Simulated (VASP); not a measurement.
# How long does HSE06 take for Li8H8?

The system is a slab of composition Li8H8. A run at the HSE06 level (16 atoms, 4×3×1 k mesh) needed 9.6 min in VASP, with 1 MPI rank on an Intel Xeon Platinum 8488C (Sapphire Rapids).

Cell: 16 atoms, edges of 2.814, 3.980 and 22.850 Å, angles of 90°. Single points with forces and stress, run with VASP 6.6.1. Settings: plane waves to 650 eV with PAW (H, Li_sv); no spin polarisation. Each one ran with 1 MPI rank on an Intel Xeon Platinum 8488C (Sapphire Rapids).

| Method | k mesh | Gap (eV) | Largest force (eV/Å) | Wall time | Notes |
| --- | --- | --- | --- | --- | --- |
| PBEsol | 6×4×1 | 3.00 | 0.020 | 2.8 min |  |
| HSE06 | 4×3×1 | 4.24 | 0.053 | 9.6 min | PRECFOCK = Fast |

No ratio is drawn from the two times, since the runs differ in settings. The time of HSE06 includes a first step with PBE, which took 85 s.

Each step of the HSE06 run was launched with `mpirun -np 1 vasp_std > vasp.out`.

Each time is the wall time of a single run on a host shared with other jobs, which makes it rough. Gaps lie between the cell's highest filled and lowest empty level on the k mesh. The results hold for the settings shown, and need not be converged.
